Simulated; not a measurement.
Timings for In2N: PBE, CCSD(T) and more

In2N has 3 atoms, and is taken here as neutral and with spin multiplicity 4, which need not be its ground state. A run at the CCSD(T)/def2-TZVPP level (131 basis functions) needed 21 s, on 4 threads of an Arm Neoverse V2, building on an earlier run.

Neighbour distances: In–N 2.15 Å. Single points, computed with an electronic-structure code. Settings: unrestricted; no search from other starts; core potential; started from an earlier run. Each one ran with 4 threads of an Arm Neoverse V2.

Method        Basis                       Energy (hartree)  Correlation energy (hartree)  Wall time  Notes
PBE-D4        def2-TZVP (131 functions)   −434.88472        –                             5.0 s
r²SCAN-D4     def2-TZVP (131 functions)   −435.04352        –                             30 s
HF            def2-TZVP (131 functions)   −432.81662        –                             4.2 s
BHLYP-D4      def2-TZVP (131 functions)   −434.74474        –                             15 s
CAM-B3LYP-D4  def2-TZVP (131 functions)   −434.85398        –                             20 s
PBE0-D4       def2-TZVP (131 functions)   −434.86453        –                             4.3 s
B2PLYP        def2-TZVP (131 functions)   −434.45709        –                             14 s       9 frozen orbitals
MP2           def2-TZVP (131 functions)   −433.48649        −0.66985                      3.8 s      9 frozen orbitals
RPA@PBE       def2-TZVP (131 functions)   −433.76230        −1.02036                      4.5 s      9 frozen orbitals
CCSD(T)       def2-TZVPP (131 functions)  −433.51380        −0.69717                      21 s       9 frozen orbitals

No ratio to PBE-D4/def2-TZVP is drawn for the higher levels, because of different settings or a start from an earlier run.

The CCSD(T)/def2-TZVPP run was launched with:
    dft run in.yaml --threads 4 --pin off --events-out ev --progress --plain --max-ram 3916MiB

Times are wall-clock times, each measured once on a host shared with other jobs, which makes it rough. The program was a development build of December 2026, and later builds may differ in speed. Results belong to these settings; their convergence is not shown here.
